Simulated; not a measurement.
# What PBE and CCSD(T) cost for ZnBNH4

ZnBNH4 has 7 atoms, and is taken here as neutral and with spin multiplicity 1. A run at the CCSD(T)/def2-TZVPP level (182 basis functions) took 64 s, on 2 threads of an Arm Neoverse V1.

Neighbour distances include: Zn–B 2.08 Å, B–N 1.39 Å, Zn–H 1.56 Å, N–H 1.01 Å. Single points, computed with an electronic-structure code. Settings: def2-TZVPP (182 functions). Hardware for each run: 2 threads of an Arm Neoverse V1.
- PBE-D4: 2.3 s; energy −1861.06333 hartree
- r²SCAN-D4: 5.5 s; energy −1861.37585 hartree
- B3LYP-D4: 3.2 s; energy −1861.51018 hartree
- PBE0-D4: 3.5 s; energy −1861.09054 hartree, HOMO–LUMO gap 5.48 eV
- ωB97M-V: 10 s; energy −1861.30120 hartree
- CCSD(T) (11 frozen orbitals): 64 s; energy −1860.13614 hartree, correlation energy −0.83957 hartree

At the same numerical settings on the same kind of machine, r²SCAN-D4 took about 2.4 times as long as PBE-D4, ωB97M-V about 4.4 times and CCSD(T) about 28 times.

The CCSD(T) run was launched with `dft run in.yaml --threads 2 --pin off --events-out ev --progress --plain --max-ram 4352MiB`.

Each time is the wall time of a single run on a shared host, where other jobs can slow it. The program was a development build of December 2026, and later builds may differ in speed. Unless noted, its times include a search for a lower state from other starts. Results belong to these settings; their convergence is not shown here.
